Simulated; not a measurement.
# How long does RPA@PBE take for Cu5H6?

Cu5H6 has 11 atoms, and is taken here as neutral and with spin multiplicity 2. A run at the RPA@PBE/def2-TZVP level (261 basis functions) took 22 s, on 4 threads of an Intel Xeon Platinum 8488C (Sapphire Rapids), building on an earlier run. Every run below took under a minute.

Neighbour distances: Cu–Cu 2.33 to 2.87 Å, Cu–H 1.60 to 1.89 Å. Single points, computed with an electronic-structure code. Settings: unrestricted; no search from other starts. Each run used 4 threads of an Intel Xeon Platinum 8488C (Sapphire Rapids).

| Method | Basis | Energy (hartree) | Correlation energy (hartree) | Dipole (D) | Wall time | Notes |
| --- | --- | --- | --- | --- | --- | --- |
| BLYP-D4 | def2-TZVP (261 functions) | −8206.82819 | – | – | 7.5 s | started from an earlier run |
| PBE-D4 | def2-TZVP (261 functions) | −8205.13474 | – | – | 6.5 s | started from an earlier run |
| r²SCAN-D4 | def2-TZVP (261 functions) | −8206.29111 | – | 0.22 | 17 s | started from an earlier run; also forces |
| HF | STO-3G (96 functions) | −8105.42831 | – | – | 21 s |  |
| PBE0-D4 | def2-TZVP (261 functions) | −8205.08378 | – | – | 15 s | started from an earlier run |
| MP2 | def2-TZVP (261 functions) | −8200.37442 | −2.26821 | – | 35 s | 45 frozen orbitals; started from an earlier run |
| RPA@PBE | def2-TZVP (261 functions) | −8200.80307 | −2.98876 | – | 22 s | 45 frozen orbitals; started from an earlier run |

No ratio to PBE-D4/def2-TZVP is drawn for the higher levels, because of different settings or a start from an earlier run. ⟨S²⟩ of the unrestricted determinant reaches 7.49, against 0.75 for a pure spin state.

The RPA@PBE/def2-TZVP run was launched with `dft run in.yaml --threads 4 --pin off --events-out ev --progress --plain --max-ram 4787MiB`.

Times are wall-clock times, each measured once on a shared host, where other jobs can slow it. The times of the program are those of a development build of December 2026. The results hold for the settings shown, and need not be converged.
